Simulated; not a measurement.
# What PBE and CCSD(T) cost for CH8N2OSi

CH8N2OSi (SMILES NC(O)N[SiH3]) has 13 atoms, and is taken here as neutral and with spin multiplicity 1. A run at the CCSD(T)/def2-TZVPP level (278 basis functions) needed 4.5 min, on 4 threads of an Arm Neoverse V1. Every run below took under five minutes.

Neighbour distances include: Si–N 1.73 Å, C–O 1.41 Å, C–N 1.43 to 1.44 Å, Si–H 1.49 Å. Single points, computed with an electronic-structure code. Each one ran with 4 threads of an Arm Neoverse V1.

| Method | Basis | Energy (hartree) | Correlation energy (hartree) | HOMO–LUMO gap (eV) | Dipole (D) | Wall time | Notes |
| --- | --- | --- | --- | --- | --- | --- | --- |
| PBE-D4 | def2-TZVPP (278 functions) | −516.84699 | – | 5.40 | 1.62 | 3.0 s | also forces |
| r²SCAN-D4 | def2-TZVPP (278 functions) | −517.11211 | – | 6.22 | 1.64 | 6.0 s | also forces |
| B3LYP-D4 | def2-TZVPP (278 functions) | −517.30306 | – | 7.17 | 1.59 | 6.0 s | also forces |
| PBE0-D4 | def2-TZVPP (278 functions) | −516.88917 | – | 7.67 | – | 3.5 s |  |
| ωB97X-V | def2-TZVPP (278 functions) | −517.14548 | – | 12.03 | – | 9.5 s |  |
| B2PLYP | def2-TZVPP (278 functions) | −516.96592 | – | – | – | 7.0 s | 9 frozen orbitals |
| MP2 | def2-QZVPP (538 functions) | −516.40040 | −1.03612 | – | – | 32 s | 9 frozen orbitals |
| CCSD(T) | def2-TZVPP (278 functions) | −516.38970 | −1.04553 | – | – | 4.5 min | 9 frozen orbitals |

With matching settings and hardware, r²SCAN-D4/def2-TZVPP took about 2.0 times as long as PBE-D4/def2-TZVPP, and B3LYP-D4/def2-TZVPP about 2.0 times. No ratio to PBE-D4/def2-TZVPP is drawn for the other higher levels, since the runs differ in settings.

The CCSD(T)/def2-TZVPP run was launched with `dft run in.yaml --threads 4 --pin off --events-out ev --progress --plain --max-ram 10444MiB`.

Each time is the wall time of a single run on a shared host, where other jobs can slow it. The program was a development build of December 2026, and later builds may differ in speed. Unless noted, its times include a search for a lower state from other starts. Results belong to these settings; their convergence is not shown here.
